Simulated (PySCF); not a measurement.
# C9H7NSi: results and run times by method

C9H7NSi (SMILES N#Cc1ccc2c(c1)C=C[SiH2]2) has 18 atoms, and is taken here as neutral and with spin multiplicity 1. An NMR calculation at the PBE0/pcSseg-1 level (229 basis functions) took 44 s in PySCF, on 1 thread of an Arm Neoverse V2.

Neighbour distances include: Si–C 1.87 to 1.89 Å, C–N 1.16 Å, C–C 1.35 to 1.47 Å, Si–H 1.49 Å. NMR calculations, run with PySCF 2.14.0 (with in-house routines). Settings: density fitting. Each run used 1 thread of an Arm Neoverse V2.
- KT2 (pcSseg-2, 501 functions): 3.3 min; mean C shielding 50.0 ppm, mean H shielding 24.55 ppm, HOMO–LUMO gap 3.28 eV
- PBE0 (pcSseg-1, 229 functions; continuum solvent, methanol): 44 s; mean C shielding 44.4 ppm, mean H shielding 24.30 ppm, HOMO–LUMO gap 4.97 eV

No ratio is drawn from the two times, since the runs differ in settings.

Times are wall-clock times, each measured once on a host shared with other jobs, which makes it rough. The results hold for the settings shown, and need not be converged.
